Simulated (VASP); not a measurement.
The cost of calculations on CsRuF6

The system is a crystal of composition CsRuF6. A run at the r²SCAN level (8 atoms, 5×5×5 k mesh) finished in 22 min in VASP, with 1 MPI rank on an AMD EPYC (Zen 5).

Cell: 8 atoms, space group Fm-3m, edges of 6.831 Å, angles of 60°, 28.17 Å³ per atom. Single point with forces, stress and populations, computed with VASP 6.6.1. Settings: plane waves to 600 eV with PAW (Cs_sv, F, Ru_pv); a 5×5×5 k mesh; spin-polarised. PBEsol took 4.8 min with 1 MPI rank on an AMD EPYC (Zen 5). Result: gap 1.38 eV, pressure 0.1 GPa, largest force 0.107 eV/Å, net moment 3.00 μB.

Another cell: 8 atoms, space group Fm-3m, edges of 6.874 Å, angles of 60°, 28.71 Å³ per atom. Single point with forces, stress, populations and fields on a grid, computed with VASP 6.6.1. Settings: plane waves to 660 eV with PAW (Cs_sv, F, Ru_pv); a 5×5×5 k mesh; spin-polarised. r²SCAN took 22 min with 1 MPI rank on an AMD EPYC (Zen 5). Result: gap 2.27 eV, pressure 0.3 GPa, largest force 0.185 eV/Å, net moment 3.00 μB.

The time of r²SCAN includes a first step with PBE, which took 5.1 min.

Each step of the r²SCAN run was launched with:
    mpirun -np 1 vasp_std > vasp.out

Times are wall-clock times, each measured once on a host shared with other jobs, which makes it rough. Gaps are read on the k mesh, which can miss the band edges. The results hold for the settings shown, and need not be converged.
